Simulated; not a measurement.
# C4H5BO2: results and run times by method

C4H5BO2 (SMILES Bc1occc1O) has 12 atoms, and is taken here as neutral and with spin multiplicity 1. A run at the CCSD(T)/def2-SVP level (123 basis functions) took 61 s, on 2 threads of an Intel Xeon at 2.5 GHz (Skylake/Cascade Lake). Every run below took under five minutes.

Neighbour distances include: C–O 1.32 to 1.39 Å, C–C 1.37 to 1.42 Å, B–C 1.50 Å, O–H 0.96 Å. Single points, run with an electronic-structure code. Each one ran with 2 threads of an Intel Xeon at 2.5 GHz (Skylake/Cascade Lake).
- MP2 (def2-TZVPP, 287 functions; 7 frozen orbitals): 53 s; energy −330.06987 hartree, correlation energy −1.19171 hartree
- CCSD(T) (def2-SVP, 123 functions; 7 frozen orbitals): 61 s; energy −329.53669 hartree, correlation energy −1.03864 hartree

No cost ratio is given, since the runs differ in settings.

Another geometry was used too. Neighbour distances include: C–O 1.32 to 1.37 Å, C–C 1.37 to 1.41 Å, B–C 1.51 Å, O–H 0.96 Å. Single point, computed with an electronic-structure code. Settings: def2-SVP (123 functions); no search from other starts. r²SCAN-D4 took 7.3 s on 2 threads of an Intel Xeon at 2.5 GHz (Skylake/Cascade Lake). Result: energy −330.26296 hartree, HOMO–LUMO gap 3.76 eV.

The CCSD(T)/def2-SVP run was launched with `dft run input.yaml --threads 2 --pin off --max-ram 5220MiB --events-out events.jsonl --progress --plain --runs-dir runs`.

Each time is the wall time of a single run on a shared host, where other jobs can slow it. The times of the program are those of a development build of December 2026. Unless noted, its times include a search for a lower state from other starts. Results belong to these settings; their convergence is not shown here.
